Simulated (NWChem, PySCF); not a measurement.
# C4H5 at 6 levels of theory: results, times and hardware

C4H5 (SMILES C#CC[CH2-]) has 9 atoms, and is taken here with a charge of −1 and with spin multiplicity 1. A run at the HSE06/ma-def2-TZVP level (170 basis functions) needed 18 s in PySCF, on 1 thread of an Arm Neoverse N1. Every run below took under five minutes.

Neighbour distances: C–C 1.21 to 1.53 Å, C–H 1.06 to 1.12 Å. Single points, run with NWChem 7.3.0. Each run used 1 thread of an Intel Xeon Platinum 8375C (Ice Lake).
- SVWN5 (pcseg-2, 190 functions; also forces): 2.6 min; energy −153.89594 hartree, HOMO–LUMO gap 1.94 eV
- HF (def2-SVP, 81 functions; also forces): 11 s; energy −154.08690 hartree, HOMO–LUMO gap 10.09 eV
- PBE0 (def2-SVP, 81 functions; also forces): 58 s; energy −154.96879 hartree, HOMO–LUMO gap 4.47 eV
- CCSD(T) (3-21G, 46 functions; 4 frozen orbitals): 21 s; energy −153.73384 hartree, correlation energy −0.40527 hartree

No ratio to SVWN5/pcseg-2 is drawn for PBE0/def2-SVP or CCSD(T)/3-21G, since the runs differ in settings. The highest filled level lies above zero in at least one run, where the extra charge is then held only by the finite basis.

Another geometry was used too. Neighbour distances: C–C 1.22 to 1.53 Å, C–H 1.07 to 1.11 Å. Single points, run with PySCF 2.14.0 (with in-house routines). Settings: ma-def2-TZVP (170 functions); density fitting. Each run used 1 thread of an Arm Neoverse N1.
- M06-L: 35 s; energy −155.33145 hartree, HOMO–LUMO gap 0.88 eV
- HSE06: 18 s; energy −155.17300 hartree, HOMO–LUMO gap 1.38 eV

No ratio is drawn from the two times, since the runs differ in settings. The highest filled level lies above zero in at least one run, where the extra charge is then held only by the finite basis.

The CCSD(T)/3-21G run was launched with `nwchem nw.nw > nw.out`.

Times are wall-clock times, each measured once on a shared host, where other jobs can slow it. Results belong to these settings; their convergence is not shown here.
